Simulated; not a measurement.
# How long does PBE0 take for CH2GaOS?

CH2GaOS (SMILES [SH+]=C[O][Ga]) has 6 atoms, and is taken here with a charge of +1 and with spin multiplicity 3, which need not be its ground state. A run at the PBE0/def2-TZVPD level (195 basis functions) needed 17 s, on 2 threads of an Intel Xeon Platinum 8488C (Sapphire Rapids).

Neighbour distances include: Ga–O 2.10 Å, C–S 1.71 Å, C–O 1.23 Å, S–H 1.35 Å. Single point, run with an electronic-structure code. Settings: def2-TZVPD (195 functions); unrestricted. PBE0 took 17 s on 2 threads of an Intel Xeon Platinum 8488C (Sapphire Rapids). Result: energy −2436.74484 hartree.

Another geometry was used too. Neighbour distances include: Ga–O 2.09 Å, C–S 1.70 Å, C–O 1.24 Å, S–H 1.34 Å. Single point, computed with an electronic-structure code. Settings: def2-SVP (88 functions); unrestricted; no search from other starts. r²SCAN-D4 took 2.2 s on 2 threads of an Intel Xeon Platinum 8488C (Sapphire Rapids). Result: energy −2436.63995 hartree.

The PBE0/def2-TZVPD run was launched with `dft run input.yaml --threads 2 --pin off --max-ram 4350MiB --events-out events.jsonl --progress --plain --runs-dir runs`.

Times are wall-clock times, each measured once on a shared host, where other jobs can slow it. The program was a development build of December 2026, and later builds may differ in speed. Unless noted, its times include a search for a lower state from other starts. Results belong to these settings; their convergence is not shown here.
